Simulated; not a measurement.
What PBEsol and r²SCAN cost for Ir16

The system is a slab of composition Ir16. A run at the r²SCAN+rVV10 level (16 atoms, 9×9×1 k mesh) took 61 s, on 8 threads of an Intel Xeon Platinum 8488C (Sapphire Rapids).

Starting cell: 16 atoms, edges of 5.413, 5.413 and 26.623 Å, angles of 90°, 90° and 120°. Relaxation of the atoms, run with an electronic-structure code. Settings: plane waves to 420 eV with PAW (an earlier set); a 9×9×1 k mesh; no spin polarisation. PBEsol-D4 took 20 s on one NVIDIA H100 GPU and 2 threads of an AMD EPYC 7R13 (Zen 3). Result: no gap.

Another structure of this composition: 16 atoms, edges of 5.518, 5.518 and 29.020 Å, angles of 90°, 90° and 120°. Single point with forces and fields on a grid, computed with an electronic-structure code. Settings: plane waves to 500 eV with PAW (an earlier set); a 9×9×1 k mesh; no spin polarisation. r²SCAN+rVV10 took 61 s on 8 threads of an Intel Xeon Platinum 8488C (Sapphire Rapids). Result: no gap, largest force 1.378 eV/Å.

The forces show that the atoms are well away from equilibrium.

The r²SCAN+rVV10 run was launched with:
    dft run input.yaml --threads 8 --pin off --max-ram 24576MiB --backend cpu --events-out ev --progress --plain --runs-dir out

Times are wall-clock times, each measured once on a shared host, where other jobs can slow it. Other jobs may have used the GPU too. The times of the program are those of a development build of December 2026. Results belong to these settings; their convergence is not shown here.
